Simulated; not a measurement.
# Timings for C6H4FNSe: r²SCAN, CCSD(T) and more

C6H4FNSe (SMILES N#Cc1[se]ccc1CF) has 13 atoms, and is taken here as neutral and with spin multiplicity 1. A run at the CCSD(T)/def2-SVP level (164 basis functions) needed 77 s, on 4 threads of an Arm Neoverse V2. Every run below took under five minutes.

Neighbour distances include: C–Se 1.85 to 1.87 Å, C–F 1.37 Å, C–N 1.16 Å, C–C 1.37 to 1.50 Å. Single points, computed with an electronic-structure code. Each run used 4 threads of an Arm Neoverse V2.

| Method | Basis | Energy (hartree) | Correlation energy (hartree) | HOMO–LUMO gap (eV) | Dipole (D) | Wall time | Notes |
| --- | --- | --- | --- | --- | --- | --- | --- |
| PBE0 | def2-SVPD (236 functions) | −2785.88296 | – | 5.43 | 3.89 | 8.1 s | also forces |
| MP2 | def2-TZVPP (352 functions) | −2785.02400 | −1.65091 | – | – | 14 s | 17 frozen orbitals |
| CCSD(T) | def2-SVP (164 functions) | −2784.06463 | −1.43419 | – | – | 77 s | 17 frozen orbitals |

No ratio to PBE0/def2-SVPD is drawn for MP2/def2-TZVPP or CCSD(T)/def2-SVP, since the runs differ in settings.

Another geometry was used too. Neighbour distances include: C–Se 1.85 to 1.88 Å, C–F 1.37 Å, C–N 1.15 Å, C–C 1.36 to 1.50 Å. Single point, run with an electronic-structure code. Settings: def2-SVP (164 functions); no search from other starts. r²SCAN-D4 took 2.7 s on 4 threads of an Arm Neoverse V2. Result: energy −2786.36183 hartree.

The CCSD(T)/def2-SVP run was launched with `dft run input.yaml --threads 4 --pin off --max-ram 7830MiB --events-out events.jsonl --progress --plain --runs-dir runs`.

Times are wall-clock times, each measured once on a shared host, where other jobs can slow it. The program was a development build of December 2026, and later builds may differ in speed. Unless noted, its times include a search for a lower state from other starts. Results belong to these settings; their convergence is not shown here.
